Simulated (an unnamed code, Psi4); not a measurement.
What PBE cost for CH3OS

CH3OS (SMILES [O-]CS) has 6 atoms, and is taken here with a charge of −1 and with spin multiplicity 1.

Neighbour distances at the start: C–S 2.14 Å, C–O 1.24 Å, S–H 1.32 Å, C–H 1.11 Å. Geometry optimisations, computed with the unnamed code.

Method    Basis                       Energy (hartree)  Wall time  Hardware
PBE       6-31G (37 functions)        −512.95661        17 s       1 thread, Arm Neoverse V2
r²SCAN    STO-3G (22 functions)       −507.14320        15 s       1 thread, Arm Neoverse V1
B3LYP-D4  def2-TZVP (117 functions)   −513.43097        21 s       2 threads, AMD EPYC 7B13 (Zen 3)
PBE0-D4   def2-TZVPD (150 functions)  −513.13860        43 s       2 threads, Arm Neoverse V2

No ratio to PBE/6-31G is drawn for r²SCAN/STO-3G, B3LYP-D4/def2-TZVP or PBE0-D4/def2-TZVPD, since the runs differ in hardware and settings.

Another geometry was used too. Neighbour distances: C–S 1.94 Å, C–O 1.25 Å, S–H 1.33 Å, C–H 1.11 Å. Single point, computed with Psi4 1.11. Settings: 6-31++G** (79 functions); unrestricted; density fitting for correlation; Cartesian functions; MP2 (no frozen orbitals). Result: energy −512.45679 hartree, correlation energy −0.49338 hartree.

The MP2/6-31++G** run was launched with:
    psi4 --qcschema job.json -n 1 --memory 1600MB

Times are wall-clock times, each measured once on a host shared with other jobs, which makes it rough. The unnamed code was a development build of December 2026, and later builds may differ in speed. Unless noted, its times include a search for a lower state from other starts. The results hold for the settings shown, and need not be converged.
